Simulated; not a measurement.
# The cost of calculations on Hg2O2

Hg2O2 has 4 atoms, and is taken here as neutral and with spin multiplicity 3, which need not be its ground state. A run at the RPA@PBE/def2-TZVP level (148 basis functions) took 1.4 s, on 4 threads of an AMD EPYC 9R45 (Zen 5), building on an earlier run. Every run below took under ten seconds.

Neighbour distances: O–O 1.19 Å. No bond of normal length joins Hg, Hg and O2, which come within 3.73 Å. Single points, run with an electronic-structure code. Settings: def2-TZVP (148 functions); unrestricted; no search from other starts; core potential; started from an earlier run. Hardware for each run: 4 threads of an AMD EPYC 9R45 (Zen 5).

| Method | Energy (hartree) | Correlation energy (hartree) | Wall time | Notes |
| --- | --- | --- | --- | --- |
| BLYP-D4 | −457.40218 | – | 0.75 s |  |
| PBE-D4 | −457.36418 | – | 0.60 s |  |
| r²SCAN-D4 | −457.49336 | – | 1.3 s |  |
| PBE0-D4 | −457.26763 | – | 0.85 s |  |
| r²SCAN0-D4 | −457.34780 | – | 1.4 s |  |
| ωB97M-V | −457.20868 | – | 2.3 s |  |
| B2PLYP | −456.95657 | – | 1.4 s | 2 frozen orbitals |
| RPA@PBE | −456.51474 | −1.78017 | 1.4 s | 2 frozen orbitals |

No ratio to PBE-D4 is drawn for the higher levels, because of a start from an earlier run.

The RPA@PBE run was launched with `dft run in.yaml --threads 4 --pin off --events-out ev --progress --plain --max-ram 3916MiB`.

Times are wall-clock times, each measured once on a host shared with other jobs, which makes it rough. The program was a development build of December 2026, and later builds may differ in speed. The results hold for the settings shown, and need not be converged.
